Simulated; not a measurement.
# Timings for Al2B4: PBE, RPA@PBE and more

Al2B4 has 6 atoms, and is taken here with a charge of +1 and with spin multiplicity 2. A run at the RPA@PBE/def2-TZVP level (198 basis functions) took 5.5 s, on 4 threads of an Arm Neoverse V2, building on an earlier run. Every run below took under ten seconds.

Neighbour distances: Al–B 2.11 to 2.39 Å, B–B 1.57 to 1.74 Å. Single points, computed with an electronic-structure code. Settings: unrestricted; no search from other starts. Each one ran with 4 threads of an Arm Neoverse V2.

| Method | Basis | Energy (hartree) | Correlation energy (hartree) | Wall time | Notes |
| --- | --- | --- | --- | --- | --- |
| BLYP-D4 | def2-TZVP (198 functions) | −583.82735 | – | 4.5 s | started from an earlier run |
| PBE-D4 | def2-TZVP (198 functions) | −583.42019 | – | 3.4 s | started from an earlier run |
| r²SCAN-D4 | def2-TZVP (198 functions) | −583.71254 | – | 8.5 s | started from an earlier run |
| HF | 6-31G (62 functions) | −582.04427 | – | 0.40 s |  |
| B3LYP-D4 | 6-31G (62 functions) | −583.77520 | – | 1.3 s |  |
| PBE0-D4 | def2-TZVP (198 functions) | −583.46552 | – | 4.0 s | started from an earlier run |
| B2PLYP | def2-TZVP (198 functions) | −583.48475 | – | 4.8 s | 14 frozen orbitals; started from an earlier run |
| MP2 | def2-TZVP (198 functions) | −582.57977 | −0.41850 | 3.2 s | 14 frozen orbitals; started from an earlier run |
| RPA@PBE | def2-TZVP (198 functions) | −582.90269 | −0.82882 | 5.5 s | 14 frozen orbitals; started from an earlier run |

No ratio to PBE-D4/def2-TZVP is drawn for the higher levels, because of different settings or a start from an earlier run. ⟨S²⟩ of the unrestricted determinant reaches 2.07, against 0.75 for a pure spin state.

The RPA@PBE/def2-TZVP run was launched with `dft run in.yaml --threads 4 --pin off --events-out ev --progress --plain --max-ram 4787MiB`.

Times are wall-clock times, each measured once on a shared host, where other jobs can slow it. The program was a development build of December 2026, and later builds may differ in speed. Results belong to these settings; their convergence is not shown here.
